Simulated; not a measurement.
# CH7BrSi2 at 2 levels of theory: results, times and hardware

CH7BrSi2 (SMILES [SiH3]C[SiH2]Br) has 11 atoms, and is taken here as neutral and with spin multiplicity 3, which need not be its ground state. A run at the PBE0/def2-TZVPD level (243 basis functions) took 1.7 min, on 2 threads of an Arm Neoverse V1.

Neighbour distances: Si–Br 2.24 Å, Si–C 1.86 to 1.89 Å, Si–H 1.49 Å, C–H 1.10 Å. Single point, run with an electronic-structure code. Settings: def2-TZVPD (243 functions); unrestricted. PBE0 took 1.7 min on 2 threads of an Arm Neoverse V1. Result: energy −3194.71345 hartree.

Another geometry was used too. Neighbour distances: Si–Br 2.22 Å, Si–C 1.89 to 1.91 Å, Si–H 1.46 to 1.47 Å, C–H 1.09 Å. Single point, run with an electronic-structure code. Settings: def2-SVP (117 functions); unrestricted; no search from other starts. r²SCAN-D4 took 7.2 s on 2 threads of an Arm Neoverse V1. Result: energy −3194.65214 hartree.

The PBE0/def2-TZVPD run was launched with `dft run input.yaml --threads 2 --pin off --max-ram 4350MiB --events-out events.jsonl --progress --plain --runs-dir runs`.

Each time is the wall time of a single run on a host shared with other jobs, which makes it rough. The program was a development build of December 2026, and later builds may differ in speed. Unless noted, its times include a search for a lower state from other starts. Results belong to these settings; their convergence is not shown here.
